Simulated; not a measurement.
# What PBE and RPA@PBE cost for CoHCl2

CoHCl2 has 4 atoms, and is taken here with a charge of +1 and with spin multiplicity 6, which need not be its ground state. A run at the RPA@PBE/def2-SVP level (72 basis functions) needed 22 s, on 1 thread of an AMD EPYC 7R13 (Zen 3). Every run below took under five minutes.

Neighbour distances: Co–Cl 2.10 Å, Co–H 1.63 Å. Single points, computed with an electronic-structure code. Settings: def2-SVP (72 functions); unrestricted. Each run used 1 thread of an AMD EPYC 7R13 (Zen 3).

| Method | Energy (hartree) | Correlation energy (hartree) | Wall time | Notes |
| --- | --- | --- | --- | --- |
| PBE | −2302.33094 | – | 22 s |  |
| r²SCAN | −2302.87343 | – | 60 s |  |
| HF | −2300.14374 | – | 28 s |  |
| B3LYP | −2302.98516 | – | 7.0 s |  |
| PBE0 | −2302.37811 | – | 7.5 s |  |
| ωB97M-V | −2302.77134 | – | 23 s |  |
| B2PLYP | −2302.29339 | – | 50 s | 19 frozen orbitals |
| RPA@PBE | −2300.86133 | −0.93638 | 22 s | 19 frozen orbitals |

No ratio to PBE is drawn for the higher levels, because of searches for a lower state.

The RPA@PBE run was launched with `dft run in.yaml --threads 1 --pin off --events-out ev --progress --plain --max-ram 4096MiB --backend cpu`.

Each time is the wall time of a single run on a shared host, where other jobs can slow it. The times of the program are those of a development build of December 2026. Unless noted, its times include a search for a lower state from other starts. Results belong to these settings; their convergence is not shown here.
